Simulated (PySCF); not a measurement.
# C2H9Al2Cl2N: results and run times by method

C2H9Al2Cl2N (SMILES C[N](C)[AlH-]1[Cl+][AlH2-][Cl+]1) has 16 atoms, and is taken here as neutral and with spin multiplicity 1. An NMR calculation at the PBE0/pcSseg-1 level (192 basis functions) needed 28 s in PySCF, on 1 thread of an Arm Neoverse V2. Every run below took under a minute.

Neighbour distances include: Al–Cl 2.17 to 2.22 Å, Al–N 1.79 Å, C–N 1.45 to 1.46 Å, Al–H 1.52 to 1.55 Å. NMR calculations, computed with PySCF 2.14.0 (with in-house routines). Settings: density fitting. Hardware for each run: 1 thread of an Arm Neoverse V2.

| Method | Basis | Mean C shielding (ppm) | Mean H shielding (ppm) | HOMO–LUMO gap (eV) | Wall time | Notes |
| --- | --- | --- | --- | --- | --- | --- |
| HCTH407 | pcSseg-1 (192 functions) | 142.2 | 28.44 | 4.09 | 24 s | continuum solvent, dimethylsulfoxide; also field gradients and a triplet excitation |
| PBE0 | pcSseg-1 (192 functions) | 145.4 | 28.39 | 5.98 | 28 s | also field gradients |
| X3LYP | def2-SVPD (234 functions) | 151.3 | 28.45 | 5.57 | 35 s |  |

No ratio to HCTH407/pcSseg-1 is drawn for PBE0/pcSseg-1 or X3LYP/def2-SVPD, since the runs differ in settings.

Each time is the wall time of a single run on a shared host, where other jobs can slow it. Results belong to these settings; their convergence is not shown here.
